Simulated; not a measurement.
What PBE and PBE0 cost for K2H2O2

K2H2O2 has 6 atoms, and is taken here with a charge of −1 and with spin multiplicity 2. A run at the PBE0-D4/def2-TZVPD level (170 basis functions) needed 11 s, on 4 threads of an Arm Neoverse V1, building on an earlier run. Every run below took under a minute.

Neighbour distances: K–K 3.47 Å, K–O 2.45 Å, O–H 0.96 Å. Single points, computed with an electronic-structure code. Settings: def2-TZVPD (170 functions); unrestricted; no search from other starts; started from an earlier run. Each run used 4 threads of an Arm Neoverse V1.

Method     Energy (hartree)  Wall time
PBE-D4     −1351.08521       7.0 s
r²SCAN-D4  −1351.52661       16 s
PBE0-D4    −1351.16900       11 s

No ratio to PBE-D4 is drawn for r²SCAN-D4 or PBE0-D4, because of a start from an earlier run. The highest filled level lies above zero in at least one run, where the extra charge is then held only by the finite basis.

The PBE0-D4 run was launched with:
    dft run in.yaml --threads 4 --pin off --events-out ev --progress --plain --max-ram 3916MiB

Each time is the wall time of a single run on a host shared with other jobs, which makes it rough. The program was a development build of December 2026, and later builds may differ in speed. Results belong to these settings; their convergence is not shown here.
